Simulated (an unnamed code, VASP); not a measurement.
Timings for MgLu2S4: HSE06 and more

The system is a crystal of composition MgLu2S4. A run at the HSE06 level (14 atoms, 4×4×4 k mesh) took 3.7 min in the unnamed code, on 4 threads of an AMD EPYC 9R45 (Zen 5).

Cell: 14 atoms, space group Fd-3m, edges of 7.742 Å, angles of 60°, 23.44 Å³ per atom. Single points with forces, stress, DOS, Bader charges, populations and fields on a grid, run with the unnamed code. Settings: no spin polarisation. Each one ran with 4 threads of an AMD EPYC 9R45 (Zen 5).

Method  Basis                         k mesh  Gap (eV)  Pressure (GPa)  Largest force (eV/Å)  Wall time  Notes
r²SCAN  PAW (an earlier set), 500 eV  6×6×6   2.33      0.0             0.002                 32 s       also bands on a path
HSE06   PAW (an earlier set), 420 eV  4×4×4   2.88      0.7             0.064                 3.7 min    also bands on a path
PBE0    PAW (an earlier set), 420 eV  4×4×4   3.58      0.6             0.066                 74 s

No ratio to r²SCAN is drawn for HSE06 or PBE0, since the runs differ in settings.

Starting cell: 14 atoms, space group Fd-3m, edges of 7.742 Å, angles of 60°, 23.44 Å³ per atom. Relaxation of cell and atoms, run with the unnamed code. Settings: plane waves to 500 eV with PAW (an earlier set); a 4×4×4 k mesh; no spin polarisation. r²SCAN took 26 s on 4 threads of an AMD EPYC 9R45 (Zen 5). Result: relaxed volume 23.44 Å³/atom, gap 2.33 eV.

Another cell: 14 atoms, space group Fd-3m, edges of 7.609 Å, angles of 60°, 22.25 Å³ per atom. Single point with forces and stress, run with VASP 6.6.1. Settings: plane waves to 520 eV with PAW (Lu, Mg, S); a 4×4×4 k mesh; no spin polarisation; LDA. Result: gap 1.55 eV, pressure 0.4 GPa, largest force 0.051 eV/Å.

The HSE06 run was launched with:
    dft run input.yaml --threads 4 --pin off --max-ram 10240MiB --backend cpu --events-out ev --progress --plain --runs-dir out

Times are wall-clock times, each measured once on a host shared with other jobs, which makes it rough. The times of the unnamed code are those of a development build of December 2026. Gaps are read on the k mesh, which can miss the band edges. The results hold for the settings shown, and need not be converged.
